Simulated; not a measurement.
# How long does r²SCAN take for YSi2?

The system is a crystal of composition YSi2. A relaxation of cell and atoms at the r²SCAN level (6 atoms, 6×6×6 k mesh) took 2.8 min, on 1 thread of an Arm Neoverse V2. Every run below took under five minutes.

Starting cell: 6 atoms, space group Cmcm, edges of 7.825, 7.825 and 4.038 Å, angles of 90°, 90° and 149.9°, 20.65 Å³ per atom. Relaxation of cell and atoms, computed with an electronic-structure code. Settings: plane waves to 500 eV with PAW; a 6×6×6 k mesh; no spin polarisation. r²SCAN took 2.8 min on 1 thread of an Arm Neoverse V2. Result: relaxed volume 20.25 Å³/atom, no gap.

Starting cell: 6 atoms, space group Cmcm, edges of 8.362, 8.362 and 3.752 Å, angles of 90°, 90° and 153.6°, 19.44 Å³ per atom. Relaxation of cell and atoms, computed with an electronic-structure code. Settings: plane waves to 420 eV with PAW; a 10×10×10 k mesh; no spin polarisation. PBEsol took 2.3 min on 1 thread of an Intel Xeon Platinum 8259CL (Cascade Lake). Result: relaxed volume 19.42 Å³/atom, no gap.

The r²SCAN run was launched with `dft run input.yaml --threads 1 --pin off --max-ram 2560MiB --backend cpu --events-out ev --progress --plain --runs-dir out`.

Times are wall-clock times, each measured once on a host shared with other jobs, which makes it rough. The program was a development build of December 2026, and later builds may differ in speed. The results hold for the settings shown, and need not be converged.
